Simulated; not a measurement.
# CaGaPO at 2 levels of theory: results, times and hardware

CaGaPO has 4 atoms, and is taken here as neutral and with spin multiplicity 3, which need not be its ground state. A run at the r²SCAN-D4/def2-SVP level (88 basis functions) finished in 8.4 s, on 2 threads of an Arm Neoverse N1. Every run below took under a minute.

Neighbour distances include: Ca–Ga 3.27 Å, Ga–O 1.77 Å, Ca–P 2.73 Å, Ca–O 2.80 Å. Single points, computed with an electronic-structure code. Settings: unrestricted. Each run used 2 threads of an Arm Neoverse N1.

| Method | Basis | Energy (hartree) | Wall time | Notes |
| --- | --- | --- | --- | --- |
| r²SCAN-D4 | def2-SVP (88 functions) | −3018.41791 | 8.4 s | no search from other starts |
| HF | STO-3G (45 functions) | −2981.71398 | 28 s |  |

No ratio is drawn from the two times, since the runs differ in settings. ⟨S²⟩ of the unrestricted determinant reaches 3.65, against 2.00 for a pure spin state.

The r²SCAN-D4/def2-SVP run was launched with `dft run input.yaml --threads 2 --pin off --max-ram 4350MiB --events-out events.jsonl --progress --plain --runs-dir runs`.

Each time is the wall time of a single run on a host shared with other jobs, which makes it rough. The times of the program are those of a development build of December 2026. Unless noted, its times include a search for a lower state from other starts. Results belong to these settings; their convergence is not shown here.
